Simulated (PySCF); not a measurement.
# C8H7FSi: results and run times by method

C8H7FSi (SMILES Fc1cccc2c1C=C[SiH2]2) has 17 atoms, and is taken here as neutral and with spin multiplicity 1. An NMR calculation at the PBE0/pcSseg-1 level (212 basis functions) needed 37 s in PySCF, on 1 thread of an Arm Neoverse V1.

Neighbour distances include: Si–C 1.87 to 1.88 Å, C–F 1.33 Å, C–C 1.35 to 1.47 Å, Si–H 1.50 Å. NMR calculations, run with PySCF 2.14.0 (with in-house routines). Settings: pcSseg-1 (212 functions); density fitting. Hardware for each run: 1 thread of an Arm Neoverse V1.

| Method | Mean C shielding (ppm) | Mean H shielding (ppm) | HOMO–LUMO gap (eV) | Wall time | Notes |
| --- | --- | --- | --- | --- | --- |
| PBE | 41.3 | 24.68 | 3.35 | 55 s |  |
| PBE0 | 43.1 | 24.48 | 5.13 | 37 s | continuum solvent, dimethylsulfoxide |

No cost ratio is given, since the runs differ in settings.

Each time is the wall time of a single run on a host shared with other jobs, which makes it rough. The results hold for the settings shown, and need not be converged.
